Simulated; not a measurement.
# Timings for Hf6O12: PBE, HSE06 and more

The system is a slab of composition Hf6O12. A run at the HSE06 level (18 atoms, 5×5×1 k mesh) finished in 3.3 min, on 4 threads of an Intel Xeon Platinum 8259CL (Cascade Lake). Every run below took under five minutes.

Cell: 18 atoms, edges of 3.599, 3.599 and 31.163 Å, angles of 90°, 90° and 120°. Single points, computed with an electronic-structure code. Settings: plane waves to 420 eV with PAW; no spin polarisation. Hardware for each run: 4 threads of an Intel Xeon Platinum 8259CL (Cascade Lake).
- PBE (10×10×1 mesh): 30 s; gap 3.96 eV
- HSE06 (5×5×1 mesh; also fields on a grid): 3.3 min; gap 5.76 eV

No ratio is drawn from the two times, since the runs differ in settings.

Another structure of this composition, at the start: 18 atoms, edges of 3.574, 3.574 and 28.966 Å, angles of 90°. Relaxation of the atoms, computed with an electronic-structure code. Settings: plane waves to 500 eV with PAW (an earlier set); a 7×7×1 k mesh; no spin polarisation. r²SCAN+rVV10 took 4.7 min on 4 threads of an Arm Neoverse V2. Result: gap 4.49 eV.

The HSE06 run was launched with `dft run input.yaml --threads 4 --pin off --max-ram 11776MiB --backend cpu --events-out ev --progress --plain --runs-dir out`.

Times are wall-clock times, each measured once on a host shared with other jobs, which makes it rough. The program was a development build of December 2026, and later builds may differ in speed. Gaps lie between the cell's highest filled and lowest empty level on the k mesh. The results hold for the settings shown, and need not be converged.
